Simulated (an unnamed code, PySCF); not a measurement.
# C3H8FN at 13 levels of theory: results, times and hardware

C3H8FN (SMILES NCCCF) has 13 atoms, and is taken here as neutral and with spin multiplicity 1. A run at the CCSD(T)/def2-TZVPP level (267 basis functions) needed 91 s in the unnamed code, on 4 threads of an Intel Xeon Platinum 8581C (Emerald Rapids).

Neighbour distances include: C–F 1.38 Å, C–N 1.45 Å, C–C 1.51 to 1.52 Å, N–H 1.01 Å. Single points, run with the unnamed code. Each one ran with 4 threads of an Intel Xeon Platinum 8581C (Emerald Rapids).

| Method | Basis | Energy (hartree) | Correlation energy (hartree) | HOMO–LUMO gap (eV) | Dipole (D) | Wall time | Notes |
| --- | --- | --- | --- | --- | --- | --- | --- |
| BLYP-D4 | def2-TZVPP (267 functions) | −273.75132 | – | 5.58 | – | 1.1 s |  |
| revPBE-D4 | def2-TZVPP (267 functions) | −273.76905 | – | 5.72 | – | 1.1 s |  |
| B97M-V | def2-TZVPP (267 functions) | −273.78781 | – | 6.41 | – | 3.9 s |  |
| r²SCAN-D4 | def2-TZVPP (267 functions) | −273.68570 | – | 6.82 | 2.58 | 2.2 s | also forces |
| HSE06-D4 | def2-TZVPP (267 functions) | −273.51932 | – | 7.26 | – | 1.9 s |  |
| PBE0-D4 | def2-TZVPP (267 functions) | −273.53419 | – | 8.03 | – | 1.6 s |  |
| r²SCANh-D4 | def2-TZVPP (267 functions) | −273.67383 | – | 7.61 | – | 2.3 s |  |
| B2PLYP | def2-TZVPP (267 functions) | −273.62131 | – | – | – | 3.1 s | 5 frozen orbitals |
| MP2 | def2-QZVPP (525 functions) | −273.32407 | −1.05858 | – | – | 16 s | 5 frozen orbitals |
| RPA@PBE | def2-TZVPP (267 functions) | −273.79327 | −1.59136 | – | – | 3.2 s | 5 frozen orbitals |
| CCSD(T) | def2-TZVPP (267 functions) | −273.31614 | −1.06353 | – | – | 91 s | 5 frozen orbitals |

On like hardware and at like settings, B2PLYP/def2-TZVPP took about 2.8 times as long as BLYP-D4/def2-TZVPP, RPA@PBE/def2-TZVPP about 2.9 times and CCSD(T)/def2-TZVPP about 83 times. No ratio to BLYP-D4/def2-TZVPP is drawn for r²SCAN-D4/def2-TZVPP or MP2/def2-QZVPP, since the runs differ in settings.

Another geometry was used too. Neighbour distances include: C–F 1.38 Å, C–N 1.45 Å, C–C 1.52 to 1.53 Å, N–H 1.01 to 1.02 Å. TDDFT calculations with polarisability, computed with PySCF 2.14.0 (with in-house routines). Settings: def2-SVPD (167 functions); density fitting. Each one ran with 1 thread of an AMD EPYC 9R45 (Zen 5).

| Method | Lowest singlet excitation (eV) | HOMO–LUMO gap (eV) | Notes |
| --- | --- | --- | --- |
| HCTH407 | 5.44 | 5.38 | 3 singlets and 2 triplets; Tamm–Dancoff |
| PBE0 | 6.33 | 7.74 | 6 singlets and 2 triplets; also fields on a grid |

The CCSD(T)/def2-TZVPP run was launched with `dft run in.yaml --threads 4 --pin off --events-out ev --progress --plain --max-ram 10444MiB`.

Each time is the wall time of a single run on a shared host, where other jobs can slow it. The unnamed code was a development build of December 2026, and later builds may differ in speed. Unless noted, its times include a search for a lower state from other starts. The results hold for the settings shown, and need not be converged.
